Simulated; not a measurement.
# C2H7BrOSi: results and run times by method

C2H7BrOSi has 12 atoms, and is taken here as neutral and with spin multiplicity 3, which need not be its ground state. A run at the CCSD(T)/def2-SVP level (127 basis functions) finished in 2.7 min, on 2 threads of an Arm Neoverse V1. Every run below took under five minutes.

Neighbour distances include: Si–O 1.70 Å, C–O 1.38 Å, C–C 1.51 Å, Si–H 1.50 Å. No bond of normal length joins C2H7OSi and Br, which come within 1.94 Å. Single points, run with an electronic-structure code. Settings: unrestricted. Each one ran with 2 threads of an Arm Neoverse V1.
- MP2 (def2-TZVPP, 281 functions; 17 frozen orbitals): 74 s; energy −3017.00317 hartree, correlation energy −0.95570 hartree
- CCSD(T) (def2-SVP, 127 functions; 17 frozen orbitals): 2.7 min; energy −3016.29809 hartree, correlation energy −0.85225 hartree

No cost ratio is given, since the runs differ in settings.

The CCSD(T)/def2-SVP run was launched with `dft run input.yaml --threads 2 --pin off --max-ram 4350MiB --events-out events.jsonl --progress --plain --runs-dir runs`.

Times are wall-clock times, each measured once on a host shared with other jobs, which makes it rough. The program was a development build of December 2026, and later builds may differ in speed. Unless noted, its times include a search for a lower state from other starts. Results belong to these settings; their convergence is not shown here.
